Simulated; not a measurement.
# What PBE and CCSDT(Q) cost for AlSi

AlSi has 2 atoms, and is taken here with a charge of +1 and with spin multiplicity 3, which need not be its ground state. A run at the CCSDT(Q)/cc-pVTZ level (68 basis functions) finished in 32 s, on 1 thread of an Arm Neoverse V2. Every run below took under a minute.

No bond of normal length joins Si and Al, which come within 3.08 Å. Single points, computed with an electronic-structure code.

| Method | Basis | Energy (hartree) | Correlation energy (hartree) | Wall time | Hardware | Notes |
| --- | --- | --- | --- | --- | --- | --- |
| PBE | cc-pVTZ (68 functions) | −531.27523 | – | 6.0 s | 1 thread, Arm Neoverse V2 | unrestricted |
| r²SCAN | cc-pVTZ (68 functions) | −531.49411 | – | 11 s | 1 thread, Arm Neoverse V2 | unrestricted |
| HF | cc-pVTZ (68 functions) | −530.55223 | – | 2.4 s | 1 thread, Arm Neoverse V2 | unrestricted |
| B3LYP | cc-pVTZ (68 functions) | −531.60048 | – | 2.5 s | 1 thread, Arm Neoverse V2 | unrestricted |
| PBE0 | cc-pVTZ (68 functions) | −531.32111 | – | 1.8 s | 1 thread, Arm Neoverse V2 | unrestricted |
| ωB97M-V | cc-pVTZ (68 functions) | −531.53324 | – | 14 s | 1 thread, Arm Neoverse V2 | unrestricted |
| B2PLYP | cc-pVTZ (68 functions) | −531.32681 | – | 2.9 s | 1 thread, Arm Neoverse V2 | 10 frozen orbitals; unrestricted |
| RPA@PBE | cc-pVTZ (68 functions) | −530.76527 | −0.23064 | 11 s | 1 thread, Arm Neoverse V2 | 10 frozen orbitals; unrestricted |
| FIC-NEVPT4(SD)(2,8) | cc-pVDZ (36 functions) | −530.64348 | – | 3.8 s | 1 thread, Arm Neoverse V2 | frozen core; restricted open-shell |
| CCSD(T) | cc-pVTZ (68 functions) | −530.67596 | −0.12372 | 6.0 s | 1 thread, Arm Neoverse V2 | 10 frozen orbitals; unrestricted |
| CCSD(T) | def2-QZVPP (140 functions) | −530.68471 | −0.12821 | 14 s | 4 threads, Arm Neoverse V1 | 10 frozen orbitals; unrestricted |
| CCSDT(Q) | cc-pVTZ (68 functions) | −530.67738 | −0.12513 | 32 s | 1 thread, Arm Neoverse V2 | 10 frozen orbitals; unrestricted |
| full CI | cc-pVDZ (36 functions) | −530.64930 | – | 17 s | 1 thread, AMD EPYC 7B13 (Zen 3) | 10 frozen orbitals; restricted open-shell |

No ratio to PBE/cc-pVTZ is drawn for the higher levels, because of different hardware or settings or searches for a lower state. CCSDT(Q)/cc-pVTZ lies 1.42 millihartree below CCSD(T)/cc-pVTZ.

The CCSDT(Q)/cc-pVTZ run was launched with `dft run in.yaml --threads 1 --pin off --events-out ev --progress --plain --max-ram 2393MiB`.

Times are wall-clock times, each measured once on a host shared with other jobs, which makes it rough. The times of the program are those of a development build of December 2026. Unless noted, its times include a search for a lower state from other starts. The results hold for the settings shown, and need not be converged.
